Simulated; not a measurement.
# How long does r²SCAN take for CH5GaSi2?

CH5GaSi2 has 9 atoms, and is taken here as neutral and with spin multiplicity 1. A run at the r²SCAN-D4/def2-SVP level (107 basis functions) finished in 1.4 s, on 2 threads of an Intel Xeon Platinum 8488C (Sapphire Rapids). Every run below took under ten seconds.

Neighbour distances include: Ga–Si 2.82 Å, Ga–C 2.30 Å, Si–Si 2.30 Å, Si–C 1.84 Å. Single points, run with an electronic-structure code. Each one ran with 2 threads of an Intel Xeon Platinum 8488C (Sapphire Rapids).

| Method | Basis | Energy (hartree) | HOMO–LUMO gap (eV) | Wall time | Notes |
| --- | --- | --- | --- | --- | --- |
| r²SCAN-D4 | def2-SVP (107 functions) | −2544.35413 | 2.65 | 1.4 s | no search from other starts |
| HF | STO-3G (46 functions) | −2512.25913 | – | 0.98 s |  |

No ratio is drawn from the two times, since the runs differ in settings.

The r²SCAN-D4/def2-SVP run was launched with `dft run input.yaml --threads 2 --pin off --max-ram 4350MiB --events-out events.jsonl --progress --plain --runs-dir runs`.

Each time is the wall time of a single run on a shared host, where other jobs can slow it. The times of the program are those of a development build of December 2026. Unless noted, its times include a search for a lower state from other starts. Results belong to these settings; their convergence is not shown here.
